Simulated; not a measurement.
# How long does CCSD(T) take for CH2AlCuN?

CH2AlCuN (SMILES [Cu][Al]1[CH]=[NH+]1) has 6 atoms, and is taken here with a charge of +1 and with spin multiplicity 1. A run at the CCSD(T)/def2-TZVP level (156 basis functions) took 15 s, on 2 threads of an Intel Xeon 6975P-C (Granite Rapids). Every run below took under a minute.

Neighbour distances include: Cu–Al 2.33 Å, Al–N 1.91 Å, Al–C 1.99 Å, C–N 1.31 Å. Single points, computed with an electronic-structure code. Each run used 2 threads of an Intel Xeon 6975P-C (Granite Rapids).
- r²SCAN-D4 (def2-SVP, 87 functions; no search from other starts): 0.86 s; energy −1976.27336 hartree, HOMO–LUMO gap 3.55 eV
- HF (STO-3G, 39 functions): 1.0 s; energy −1951.44079 hartree

No ratio is drawn from the two times, since the runs differ in settings.

Another geometry was used too. Neighbour distances include: Cu–Al 2.28 Å, Al–N 1.90 Å, Al–C 1.93 Å, C–N 1.29 Å. Single point, run with an electronic-structure code. Settings: def2-TZVP (156 functions). CCSD(T) (12 frozen orbitals) took 15 s on 2 threads of an Intel Xeon 6975P-C (Granite Rapids). Result: energy −1975.19199 hartree, correlation energy −1.02883 hartree.

The CCSD(T)/def2-TZVP run was launched with `dft run input.yaml --threads 2 --pin off --max-ram 4350MiB --events-out events.jsonl --progress --plain --runs-dir runs`.

Each time is the wall time of a single run on a shared host, where other jobs can slow it. The times of the program are those of a development build of December 2026. Unless noted, its times include a search for a lower state from other starts. Results belong to these settings; their convergence is not shown here.
